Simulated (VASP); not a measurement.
# Sn2TeO3: results and run times by method

The system is a crystal of composition Sn2TeO3. A run at the r²SCAN level (6 atoms, 10×6×6 k mesh) needed 25 min in VASP, with 1 MPI rank on a virtual AMD Turin.

Cell: 6 atoms, space group Amm2, edges of 3.251, 5.782 and 5.782 Å, angles of 75.7°, 90° and 90°, 17.56 Å³ per atom. Single points with forces and stress, run with VASP 6.6.1. Settings: plane waves to 520 eV with PAW (O, Sn_d, Te); a 10×6×6 k mesh; no spin polarisation.
- PBE: 3.8 min with 1 MPI rank on an Intel Xeon Platinum 8259CL (Cascade Lake); no gap, pressure 0.2 GPa, largest force 0.049 eV/Å
- r²SCAN (also fields on a grid): 25 min with 1 MPI rank on a virtual AMD Turin; no gap, pressure −4.1 GPa, largest force 0.167 eV/Å

No cost ratio is given, since the runs differ in hardware and settings. The time of r²SCAN includes a first step with PBE, which took 5.5 min. A busy host probably lengthened the run of r²SCAN.

Each step of the r²SCAN run was launched with `mpirun -np 1 vasp_std > vasp.out`.

Times are wall-clock times, each measured once on a host shared with other jobs, which makes it rough. The results hold for the settings shown, and need not be converged.
